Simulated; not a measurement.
# What PBE and HSE06 cost for Ga20As20HCl

The system is a slab of composition Ga20As20HCl. A run at the HSE06-D3(BJ) level (42 atoms, 3×2×1 k mesh) took 75 s, on one NVIDIA H100 GPU and 2 threads of an AMD EPYC 7R13 (Zen 3).

Cell: 42 atoms, edges of 7.995, 11.306 and 23.495 Å, angles of 90°. Single points, run with an electronic-structure code. Settings: a 3×2×1 k mesh; no spin polarisation. Hardware for each run: one NVIDIA H100 GPU and 2 threads of an AMD EPYC 7R13 (Zen 3).
- LDA (plane waves to 420 eV with PAW; also forces): 4.0 s; gap 0.19 eV, largest force 1.589 eV/Å
- PBE (plane waves to 420 eV with PAW; also forces): 9.2 s; gap 0.29 eV, largest force 1.529 eV/Å
- r²SCAN (plane waves to 500 eV with PAW; also forces): 9.6 s; gap 0.52 eV, largest force 1.598 eV/Å
- HSE06-D3(BJ) (plane waves to 420 eV with PAW): 75 s; gap 0.90 eV

No ratio to PBE is drawn for r²SCAN or HSE06-D3(BJ), since the runs differ in settings. From PBE to HSE06-D3(BJ) the gap goes from 0.29 to 0.90 eV. The forces show that the atoms are well away from equilibrium.

Times are wall-clock times, each measured once on a shared host, where other jobs can slow it. Other jobs may have used the GPU too. The times of the program are those of a development build of December 2026. Gaps lie between the cell's highest filled and lowest empty level on the k mesh. The results hold for the settings shown, and need not be converged.
